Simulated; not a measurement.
# Ti3Se4 at 7 levels of theory: results, times and hardware

Ti3Se4 has 7 atoms, and is taken here with a charge of +1 and with spin multiplicity 4, which need not be its ground state. A run at the MP2/def2-SVP level (221 basis functions) took 1.7 min, on 4 threads of an Arm Neoverse V1, building on an earlier run. Every run below took under five minutes.

Neighbour distances: Ti–Se 2.39 to 2.51 Å, Ti–Ti 2.84 Å. Single points, computed with an electronic-structure code. Settings: unrestricted; no search from other starts. Hardware for each run: 4 threads of an Arm Neoverse V1.

| Method | Basis | Energy (hartree) | Correlation energy (hartree) | Wall time | Notes |
| --- | --- | --- | --- | --- | --- |
| PBE-D4 | def2-TZVP (327 functions) | −12152.68865 | – | 25 s | started from an earlier run |
| r²SCAN-D4 | def2-TZVP (327 functions) | −12154.63058 | – | 64 s | started from an earlier run |
| HF | STO-3G (126 functions) | −12013.92921 | – | 13 s |  |
| B3LYP-D4 | def2-TZVP (327 functions) | −12154.90086 | – | 2.9 min | started from an earlier run |
| PBE0-D4 | def2-TZVP (327 functions) | −12152.98799 | – | 4.7 min | started from an earlier run |
| B2PLYP | def2-TZVP (327 functions) | −12152.65373 | – | 4.5 min | 51 frozen orbitals; started from an earlier run |
| MP2 | def2-SVP (221 functions) | −12144.90957 | −1.70049 | 1.7 min | 51 frozen orbitals; started from an earlier run |

No ratio to PBE-D4/def2-TZVP is drawn for the higher levels, because of different settings or a start from an earlier run.

The MP2/def2-SVP run was launched with `dft run in.yaml --threads 4 --pin off --events-out ev --progress --plain --max-ram 6963MiB`.

Each time is the wall time of a single run on a host shared with other jobs, which makes it rough. The program was a development build of December 2026, and later builds may differ in speed. Results belong to these settings; their convergence is not shown here.
